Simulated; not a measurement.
# How long does r²SCAN50 take for CH4FNO2Si?

CH4FNO2Si has 10 atoms, and is taken here with a charge of +1 and with spin multiplicity 2. A run at the r²SCAN50-D3(BJ)/def2-SVP level (108 basis functions) needed 6.0 s, on 4 threads of an Arm Neoverse V2. Every run below took under ten seconds.

Neighbour distances include: Si–O 1.35 Å, Si–C 2.30 Å, C–F 1.42 Å, C–O 1.34 Å. No bond of normal length joins CH3FNO2Si and H, which come within 1.40 Å. The geometry need not be a minimum. Single point with forces, run with an electronic-structure code. Settings: def2-SVP (108 functions); unrestricted. r²SCAN50-D3(BJ) took 6.0 s on 4 threads of an Arm Neoverse V2. Result: energy −633.77247 hartree.

Another geometry was used too. Neighbour distances include: Si–O 1.71 to 1.77 Å, Si–N 1.40 Å, Si–C 2.19 Å, C–F 1.35 Å. No bond of normal length joins CH3FNO2Si and H, which come within 1.30 Å. The geometry need not be a minimum. Single point with forces, computed with an electronic-structure code. Settings: 6-31++G** (136 functions); restricted open-shell; density fitting. LDA took 7.5 s on 4 threads of an Arm Neoverse V2. Result: energy −630.94768 hartree.

The r²SCAN50-D3(BJ)/def2-SVP run was launched with `dft run in.yaml --threads 4 --pin off --events-out ev --progress --plain --max-ram 10444MiB`.

Each time is the wall time of a single run on a shared host, where other jobs can slow it. The times of the program are those of a development build of December 2026. Unless noted, its times include a search for a lower state from other starts. The results hold for the settings shown, and need not be converged.
